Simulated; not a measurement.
# GaBH3SCl at 4 levels of theory: results, times and hardware

GaBH3SCl has 7 atoms, and is taken here as neutral and with spin multiplicity 1. A run at the CCSD(T)/def2-SVP level (97 basis functions) took 2.7 s, on 2 threads of an Intel Xeon 6975P-C (Granite Rapids). Every run below took under ten seconds.

Neighbour distances include: Ga–S 2.25 Å, B–Cl 1.76 Å, B–S 1.80 Å, Ga–H 1.56 Å. Single points, run with an electronic-structure code. Hardware for each run: 2 threads of an Intel Xeon 6975P-C (Granite Rapids).

| Method | Basis | Energy (hartree) | Correlation energy (hartree) | HOMO–LUMO gap (eV) | Dipole (D) | Wall time | Notes |
| --- | --- | --- | --- | --- | --- | --- | --- |
| PBE0 | def2-TZVPD (210 functions) | −2809.43530 | – | 6.22 | 2.33 | 4.8 s | also forces |
| MP2 | def2-TZVPP (205 functions) | −2807.52207 | −0.69081 | – | – | 2.3 s | 20 frozen orbitals |
| CCSD(T) | def2-SVP (97 functions) | −2806.87374 | −0.61121 | – | – | 2.7 s | 20 frozen orbitals |

No ratio to PBE0/def2-TZVPD is drawn for MP2/def2-TZVPP or CCSD(T)/def2-SVP, since the runs differ in settings.

Another geometry was used too. Neighbour distances include: Ga–S 2.24 Å, B–Cl 1.69 Å, B–S 1.79 Å, Ga–H 1.57 to 1.58 Å. Single point, computed with an electronic-structure code. Settings: def2-SVP (97 functions); no search from other starts. r²SCAN-D4 took 0.84 s on 2 threads of an Intel Xeon 6975P-C (Granite Rapids). Result: energy −2809.36607 hartree.

The CCSD(T)/def2-SVP run was launched with `dft run input.yaml --threads 2 --pin off --max-ram 4350MiB --events-out events.jsonl --progress --plain --runs-dir runs`.

Times are wall-clock times, each measured once on a host shared with other jobs, which makes it rough. The program was a development build of December 2026, and later builds may differ in speed. Unless noted, its times include a search for a lower state from other starts. The results hold for the settings shown, and need not be converged.
